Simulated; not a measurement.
CH6OSiTe: results and run times by method

CH6OSiTe (SMILES C[SiH-](=O)[TeH2+]) has 10 atoms, and is taken here as neutral and with spin multiplicity 1. A run at the r²SCAN-D4/def2-SVP level (102 basis functions) finished in 2.9 s, on 2 threads of an Intel Xeon at 2.5 GHz (Skylake/Cascade Lake). Every run below took under ten seconds.

Neighbour distances include: Si–Te 2.92 Å, Si–O 1.51 Å, Si–C 1.90 Å, Te–H 1.63 to 1.64 Å. Single points, computed with an electronic-structure code. Each one ran with 2 threads of an Intel Xeon at 2.5 GHz (Skylake/Cascade Lake).

Method     Basis                     Energy (hartree)  Wall time  Notes
r²SCAN-D4  def2-SVP (102 functions)  −674.26910        2.9 s      no search from other starts; core potential
HF         STO-3G (52 functions)     −6947.36445       1.1 s

No ratio is drawn from the two times, since the runs differ in settings.

The r²SCAN-D4/def2-SVP run was launched with:
    dft run input.yaml --threads 2 --pin off --max-ram 4350MiB --events-out events.jsonl --progress --plain --runs-dir runs

Times are wall-clock times, each measured once on a host shared with other jobs, which makes it rough. The program was a development build of December 2026, and later builds may differ in speed. Unless noted, its times include a search for a lower state from other starts. The results hold for the settings shown, and need not be converged.
